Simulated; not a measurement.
# BGeH4OBr at 2 levels of theory: results, times and hardware

BGeH4OBr (SMILES [GeH3][O]BBr) has 8 atoms, and is taken here as neutral and with spin multiplicity 3, which need not be its ground state. A run at the PBE0/def2-TZVPD level (224 basis functions) needed 2.3 min, on 2 threads of an Intel Xeon at 2.5 GHz (Skylake/Cascade Lake). Every run below took under five minutes.

Neighbour distances include: B–Br 1.96 Å, Ge–O 1.83 Å, B–O 1.33 Å, Ge–H 1.53 Å. Single point, computed with an electronic-structure code. Settings: def2-TZVPD (224 functions); unrestricted. PBE0 took 2.3 min on 2 threads of an Intel Xeon at 2.5 GHz (Skylake/Cascade Lake). Result: energy −4752.87768 hartree.

Another geometry was used too. Neighbour distances include: B–Br 1.89 Å, Ge–O 1.77 Å, B–O 1.31 Å, Ge–H 1.49 to 1.50 Å. Single point, run with an electronic-structure code. Settings: def2-SVP (112 functions); unrestricted; no search from other starts. r²SCAN-D4 took 7.2 s on 2 threads of an Intel Xeon at 2.5 GHz (Skylake/Cascade Lake). Result: energy −4752.79167 hartree.

The PBE0/def2-TZVPD run was launched with `dft run input.yaml --threads 2 --pin off --max-ram 4350MiB --events-out events.jsonl --progress --plain --runs-dir runs`.

Each time is the wall time of a single run on a host shared with other jobs, which makes it rough. The program was a development build of December 2026, and later builds may differ in speed. Unless noted, its times include a search for a lower state from other starts. The results hold for the settings shown, and need not be converged.
